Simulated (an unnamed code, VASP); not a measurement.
# Timings for Rb2BrCl6: RPBE and r²SCAN

The system is a crystal of composition Rb2BrCl6. A run at the r²SCAN level (9 atoms, 6×6×6 k mesh) finished in 9.4 min in VASP, with 1 MPI rank on an Intel Xeon (Emerald Rapids).

Cell: 9 atoms, space group Fm-3m, edges of 7.127 Å, angles of 60°, 28.44 Å³ per atom. Single points with forces and stress, run with VASP 6.6.1.

| Method | Basis | k mesh | Gap (eV) | Pressure (GPa) | Largest force (eV/Å) | Net moment (μB) | Wall time | Hardware | Notes |
| --- | --- | --- | --- | --- | --- | --- | --- | --- | --- |
| RPBE | PAW (Br, Cl, Rb_sv), 500 eV | 3×3×3 | none | 4.9 | 1.015 | 0.37 | 5.3 min | 1 MPI rank, AMD EPYC 9R14 (Zen 4) | spin-polarised; symmetry off; also populations |
| r²SCAN | PAW (Br, Cl, Rb_sv), 550 eV | 6×6×6 | none | 2.0 | 0.916 | – | 9.4 min | 1 MPI rank, Intel Xeon (Emerald Rapids) | no spin polarisation |

No cost ratio is given, since the runs differ in hardware and settings. The forces show that the atoms are well away from equilibrium. The time of r²SCAN includes a first step with PBE, which took 2.5 min.

The starting cell is the same as above. Relaxation of the atoms, run with the unnamed code. Further output: DOS, Bader charges, populations and fields on a grid. Settings: plane waves to 500 eV with PAW; a 6×6×6 k mesh; no spin polarisation; started from an earlier run. r²SCAN result: no gap.

Each step of the r²SCAN (VASP) run was launched with `mpirun -np 1 vasp_std > vasp.out`.

Each time is the wall time of a single run on a host shared with other jobs, which makes it rough. The unnamed code was a development build of December 2026. The results hold for the settings shown, and need not be converged.
